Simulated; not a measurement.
# The cost of calculations on K2PdCl4

The system is a crystal of composition K2PdCl4. A run at the HSE06 level (7 atoms, 2×2×4 k mesh) needed 30 s, on one NVIDIA H100 GPU and 2 threads of an AMD EPYC 7R13 (Zen 3). Every run below took under five minutes.

Cell: 7 atoms, space group P4/mmm, edges of 7.074, 7.074 and 4.090 Å, angles of 90°, 29.24 Å³ per atom. Single points with forces, stress and bands on a path, run with an electronic-structure code. Settings: no spin polarisation.
- PBE (plane waves to 420 eV with PAW; 4×4×6 mesh): 11 s on 2 threads of an AMD EPYC 7R13 (Zen 3); gap 1.44 eV, pressure 1.0 GPa, largest force 0.081 eV/Å
- r²SCAN (plane waves to 500 eV with PAW; 4×4×6 mesh): 11 s on 2 threads of an AMD EPYC 7R13 (Zen 3); gap 1.72 eV, pressure 0.0 GPa, largest force 0.002 eV/Å
- HSE06 (plane waves to 420 eV with PAW; 2×2×4 mesh; also fields on a grid): 30 s on one NVIDIA H100 GPU and 2 threads of an AMD EPYC 7R13 (Zen 3); gap 3.15 eV, pressure 0.3 GPa, largest force 0.138 eV/Å
- PBE0 (plane waves to 420 eV with PAW; 2×2×4 mesh; also fields on a grid): 91 s on one NVIDIA H100 GPU and 2 threads of an AMD EPYC 7R13 (Zen 3); gap 3.92 eV, pressure 0.2 GPa, largest force 0.138 eV/Å

No ratio to PBE is drawn for r²SCAN, HSE06 or PBE0, since the runs differ in hardware or settings.

Starting cell: 7 atoms, space group P4/mmm, edges of 7.174, 7.174 and 4.211 Å, angles of 90°, 30.96 Å³ per atom. Relaxation of cell and atoms, computed with an electronic-structure code. Settings: plane waves to 500 eV with PAW; a 4×4×6 k mesh; no spin polarisation. r²SCAN took 44 s on 2 threads of an AMD EPYC 7R13 (Zen 3). Result: relaxed volume 29.24 Å³/atom, gap 1.72 eV.

The r²SCAN (relaxation) run was launched with `dft run input.yaml --threads 2 --pin off --max-ram 29491MiB --backend cpu --events-out ev --progress --plain --runs-dir out`.

Each time is the wall time of a single run on a shared host, where other jobs can slow it. Other jobs may have used the GPU too. The times of the program are those of a development build of December 2026. Gaps are read on the k mesh, which can miss the band edges. Results belong to these settings; their convergence is not shown here.
